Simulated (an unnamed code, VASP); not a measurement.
# In4PN3: results and run times by method

The system is a crystal of composition In4PN3. A run at the HSE06 level (8 atoms, 4×4×4 k mesh) finished in 1.7 min in the unnamed code, on one NVIDIA H100 GPU and 2 threads of an AMD EPYC 7R13 (Zen 3).

Cell: 8 atoms, space group Cm, edges of 7.048, 7.048 and 6.387 Å, angles of 116.4°, 116.4° and 30.4°, 17.83 Å³ per atom. Single points with forces, stress and bands on a path, run with the unnamed code. Settings: no spin polarisation.
- PBE (plane waves to 420 eV with PAW; 8×8×4 mesh; also fields on a grid): 31 s on 2 threads of an AMD EPYC 7R13 (Zen 3); no gap, pressure 3.1 GPa, largest force 0.056 eV/Å
- r²SCAN (plane waves to 500 eV with PAW; 8×8×4 mesh): 47 s on 2 threads of an AMD EPYC 7R13 (Zen 3); no gap, pressure 0.0 GPa, largest force 0.035 eV/Å
- HSE06 (plane waves to 420 eV with PAW; 4×4×4 mesh; also fields on a grid): 1.7 min on one NVIDIA H100 GPU and 2 threads of an AMD EPYC 7R13 (Zen 3); gap 0.02 eV, pressure −0.8 GPa, largest force 0.071 eV/Å

No ratio to PBE is drawn for r²SCAN or HSE06, since the runs differ in hardware or settings.

Starting cell: 8 atoms, space group Cm, edges of 6.469, 6.469 and 6.466 Å, angles of 99.7°, 99.7° and 33.4°, 18.33 Å³ per atom. Relaxation of cell and atoms, computed with VASP 6.6.1. Settings: plane waves to 660 eV with PAW (In_d, N, P); a 6×6×4 k mesh; no spin polarisation; r²SCAN. Result: relaxed volume 17.84 Å³/atom, gap 0.01 eV.

r²SCAN includes a first relaxation with PBE.

Each step of the r²SCAN (VASP) run was launched with `mpirun -np 1 vasp_std > vasp.out`.

Each time is the wall time of a single run on a shared host, where other jobs can slow it. Other jobs may have used the GPU too. The times of the unnamed code are those of a development build of December 2026. Gaps are read on the k mesh, which can miss the band edges. Results belong to these settings; their convergence is not shown here.
